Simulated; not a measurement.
How long does RPA@PBE take for Ni3?

Ni3 has 3 atoms, and is taken here with a charge of +1 and with spin multiplicity 4, which need not be its ground state. A run at the RPA@PBE/def2-TZVP level (135 basis functions) finished in 12 s, on 4 threads of an Arm Neoverse V2, building on an earlier run.

Neighbour distances: Ni–Ni 2.41 to 2.42 Å. Single points, run with an electronic-structure code. Settings: unrestricted; no search from other starts. Each one ran with 4 threads of an Arm Neoverse V2.

Method      Basis                      Energy (hartree)  Correlation energy (hartree)  Wall time  Notes
LDA         def2-TZVP (135 functions)  −4516.80658       –                             10 s       started from an earlier run
PBE-D4      def2-TZVP (135 functions)  −4524.07136       –                             14 s       started from an earlier run
B97M-V      def2-TZVP (135 functions)  −4523.77721       –                             60 s       started from an earlier run
r²SCAN-D4   def2-TZVP (135 functions)  −4524.70370       –                             32 s       started from an earlier run
HF          STO-3G (54 functions)      −4470.48474       –                             1.9 s
PBE0-D4     def2-TZVP (135 functions)  −4524.02504       –                             30 s       started from an earlier run
r²SCAN0-D4  def2-TZVP (135 functions)  −4524.53569       –                             75 s       started from an earlier run
r²SCANh-D4  def2-TZVP (135 functions)  −4524.62561       –                             63 s       started from an earlier run
MP2         def2-TZVP (135 functions)  −4522.11825       −1.87787                      24 s       15 frozen orbitals; started from an earlier run
RPA@PBE     def2-TZVP (135 functions)  −4522.46241       −2.64976                      12 s       15 frozen orbitals; started from an earlier run

No ratio to PBE-D4/def2-TZVP is drawn for the higher levels, because of a start from an earlier run. ⟨S²⟩ of the unrestricted determinant reaches 8.78, against 3.75 for a pure spin state.

The RPA@PBE/def2-TZVP run was launched with:
    dft run in.yaml --threads 4 --pin off --events-out ev --progress --plain --max-ram 3916MiB

Times are wall-clock times, each measured once on a host shared with other jobs, which makes it rough. The times of the program are those of a development build of December 2026. The results hold for the settings shown, and need not be converged.
